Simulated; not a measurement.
What PBE and RPA@PBE cost for K4Cl3

K4Cl3 has 7 atoms, and is taken here as neutral and with spin multiplicity 2. A run at the RPA@PBE/def2-TZVP level (243 basis functions) needed 8.0 s, on 4 threads of an Intel Xeon 6975P-C (Granite Rapids), building on an earlier run.

Neighbour distances: K–K 4.11 to 4.78 Å, K–Cl 2.82 to 3.11 Å. Single points, run with an electronic-structure code. Settings: def2-TZVP (243 functions); unrestricted; no search from other starts; started from an earlier run. Each one ran with 4 threads of an Intel Xeon 6975P-C (Granite Rapids).

Method     Energy (hartree)  Correlation energy (hartree)  Dipole (D)  Wall time  Notes
PBE-D4     −3779.24464       –                             6.30        4.5 s      also forces
r²SCAN-D4  −3780.45400       –                             –           10 s
B3LYP-D4   −3780.79800       –                             –           8.0 s
BHLYP-D4   −3780.74123       –                             –           9.5 s
PBE0-D4    −3779.55276       –                             –           9.0 s
PBE-QIDH   −3778.90705       –                             –           11 s       35 frozen orbitals
MP2        −3776.75182       −1.23044                      –           7.0 s      35 frozen orbitals
RPA@PBE    −3777.41793       −1.94972                      –           8.0 s      35 frozen orbitals

No ratio to PBE-D4 is drawn for the higher levels, since the runs differ in settings.

The RPA@PBE run was launched with:
    dft run in.yaml --threads 4 --pin off --events-out ev --progress --plain --max-ram 4787MiB

Each time is the wall time of a single run on a shared host, where other jobs can slow it. The times of the program are those of a development build of December 2026. The results hold for the settings shown, and need not be converged.
